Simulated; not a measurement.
# The cost of calculations on C5H5O2P

C5H5O2P (SMILES C#CCP(=O)(O)C#C) has 13 atoms, and is taken here as neutral and with spin multiplicity 1. A run at the r²SCAN-D4/def2-SVP level (141 basis functions) needed 1.8 s, on 4 threads of an Arm Neoverse V1. Every run below took under ten seconds.

Neighbour distances include: P–O 1.46 to 1.61 Å, C–P 1.78 to 1.84 Å, C–C 1.20 to 1.44 Å, O–H 0.96 Å. Single points, run with an electronic-structure code. Hardware for each run: 4 threads of an Arm Neoverse V1.

| Method | Basis | Energy (hartree) | Wall time | Notes |
| --- | --- | --- | --- | --- |
| r²SCAN-D4 | def2-SVP (141 functions) | −684.65318 | 1.8 s | no search from other starts |
| HF | STO-3G (49 functions) | −674.23613 | 0.18 s |  |

No ratio is drawn from the two times, since the runs differ in settings.

The r²SCAN-D4/def2-SVP run was launched with `dft run input.yaml --threads 4 --pin off --max-ram 7830MiB --events-out events.jsonl --progress --plain --runs-dir runs`.

Times are wall-clock times, each measured once on a shared host, where other jobs can slow it. The times of the program are those of a development build of December 2026. Unless noted, its times include a search for a lower state from other starts. The results hold for the settings shown, and need not be converged.
